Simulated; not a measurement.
# What PBE and CCSD(T) cost for CH5SSi

CH5SSi has 8 atoms, and is taken here with a charge of +1 and with spin multiplicity 1. A run at the CCSD(T)/def2-TZVPP level (185 basis functions) needed 12 s, on 2 threads of an Intel Xeon 6975P-C (Granite Rapids). Every run below took under a minute.

Neighbour distances include: Si–S 2.28 Å, C–S 1.80 Å, S–H 1.35 Å, Si–H 1.52 Å. Single points, computed with an electronic-structure code. Settings: def2-TZVPP (185 functions). Hardware for each run: 2 threads of an Intel Xeon 6975P-C (Granite Rapids).

| Method | Energy (hartree) | Correlation energy (hartree) | HOMO–LUMO gap (eV) | Wall time | Notes |
| --- | --- | --- | --- | --- | --- |
| PBE-D4 | −728.14135 | – | – | 1.1 s |  |
| r²SCAN-D4 | −728.43040 | – | – | 1.8 s |  |
| B3LYP-D4 | −728.56826 | – | – | 1.2 s |  |
| PBE0-D4 | −728.20651 | – | 4.41 | 1.4 s |  |
| ωB97M-V | −728.44410 | – | – | 3.7 s |  |
| CCSD(T) | −727.50460 | −0.51937 | – | 12 s | 11 frozen orbitals |

With matching settings and hardware, r²SCAN-D4 took about 1.7 times as long as PBE-D4, ωB97M-V about 3.5 times and CCSD(T) about 11 times.

The CCSD(T) run was launched with `dft run in.yaml --threads 2 --pin off --events-out ev --progress --plain --max-ram 4352MiB`.

Times are wall-clock times, each measured once on a shared host, where other jobs can slow it. The program was a development build of December 2026, and later builds may differ in speed. Unless noted, its times include a search for a lower state from other starts. Results belong to these settings; their convergence is not shown here.
